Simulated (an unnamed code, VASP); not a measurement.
# What PBE cost for Ag6Ga3As3

The system is an interface cell of composition Ag6Ga3As3.

Cell: 12 atoms, edges of 3.962, 3.962 and 14.966 Å, angles of 90°. Single points with forces and stress, run with VASP 6.6.1. Settings: plane waves to 400 eV with PAW (Ag, As, Ga_d); a 9×9×2 k mesh; no spin polarisation.
- LDA (also fields on a grid): 8.6 min with 1 MPI rank on an AMD EPYC (Zen 5); no gap, largest force 0.021 eV/Å
- PBE: 7.9 min with 1 MPI rank on an Intel Xeon (Emerald Rapids); no gap, largest force 0.315 eV/Å

No ratio is drawn from the two times, since the runs differ in hardware and settings.

Another structure of this composition, at the start: 12 atoms, edges of 4.007, 4.007 and 15.851 Å, angles of 90°. Relaxation of the atoms and part of the cell, run with the unnamed code. Further output: populations. Settings: plane waves to 500 eV with PAW; a 9×9×2 k mesh; no spin polarisation; r²SCAN. Result: no gap.

The r²SCAN run was launched with `dft run input.yaml --threads 8 --pin off --max-ram 20480MiB --backend cpu --events-out ev --progress --plain --runs-dir out`.

Each time is the wall time of a single run on a host shared with other jobs, which makes it rough. The results hold for the settings shown, and need not be converged.
